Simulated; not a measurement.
C6NO5SW at 5 levels of theory: results, times and hardware

C6NO5SW has 14 atoms, and is taken here with a charge of −1 and with spin multiplicity 1. A run at the RPA@PBE/def2-SVPD level (317 basis functions) took 52 s, on 4 threads of an Arm Neoverse V1, building on an earlier run.

Neighbour distances include: W–S 2.66 Å, W–C 1.99 to 2.07 Å, C–S 1.68 Å, C–O 1.16 to 1.18 Å. Single points, run with an electronic-structure code. Settings: no search from other starts; core potential; started from an earlier run. Each run used 4 threads of an Arm Neoverse V1.

Method     Basis                       Energy (hartree)  Correlation energy (hartree)  HOMO–LUMO gap (eV)  Wall time  Notes
PBE-D4     def2-SVPD (317 functions)   −1123.67787       –                             2.16                13 s
r²SCAN-D4  def2-TZVPD (548 functions)  −1125.04067       –                             2.46                44 s
PBE0-D4    def2-SVPD (317 functions)   −1123.58851       –                             3.83                23 s
MP2        def2-SVPD (317 functions)   −1121.92106       −2.48279                      –                   29 s       17 frozen orbitals
RPA@PBE    def2-SVPD (317 functions)   −1122.79574       −3.53004                      –                   52 s       17 frozen orbitals

No ratio to PBE-D4/def2-SVPD is drawn for the higher levels, because of different settings or a start from an earlier run.

The RPA@PBE/def2-SVPD run was launched with:
    dft run in.yaml --threads 4 --pin off --events-out ev --progress --plain --max-ram 6963MiB

Each time is the wall time of a single run on a host shared with other jobs, which makes it rough. The program was a development build of December 2026, and later builds may differ in speed. Results belong to these settings; their convergence is not shown here.
